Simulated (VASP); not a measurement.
# Ca3NI: results and run times by method

The system is a crystal of composition Ca3NI. A run at the r²SCAN level (5 atoms, 7×7×7 k mesh) needed 6.8 min in VASP, with 1 MPI rank on an AMD EPYC (Zen 5).

Cell: 5 atoms, space group Pm-3m, edges of 5.039 Å, angles of 90°, 25.58 Å³ per atom. Single point with populations, computed with VASP 6.6.1. Settings: plane waves to 600 eV with PAW (Ca_sv, I, N); a 4×4×4 k mesh; spin-polarised. PBE took 75 s with 1 MPI rank on an AMD EPYC (Zen 5). Result: no gap, pressure 0.1 GPa, net moment 0.22 μB.

Another cell: 5 atoms, space group Pm-3m, edges of 5.082 Å, angles of 90°, 26.26 Å³ per atom. Single point, computed with VASP 6.6.1. Settings: plane waves to 660 eV with PAW (Ca_sv, I, N); a 7×7×7 k mesh; no spin polarisation. r²SCAN took 6.8 min with 1 MPI rank on an AMD EPYC (Zen 5). Result: no gap, pressure −2.2 GPa.

The time of r²SCAN includes a first step with PBE, which took 1.7 min.

Each step of the r²SCAN run was launched with `mpirun -np 1 vasp_std > vasp.out`.

Each time is the wall time of a single run on a shared host, where other jobs can slow it. Results belong to these settings; their convergence is not shown here.
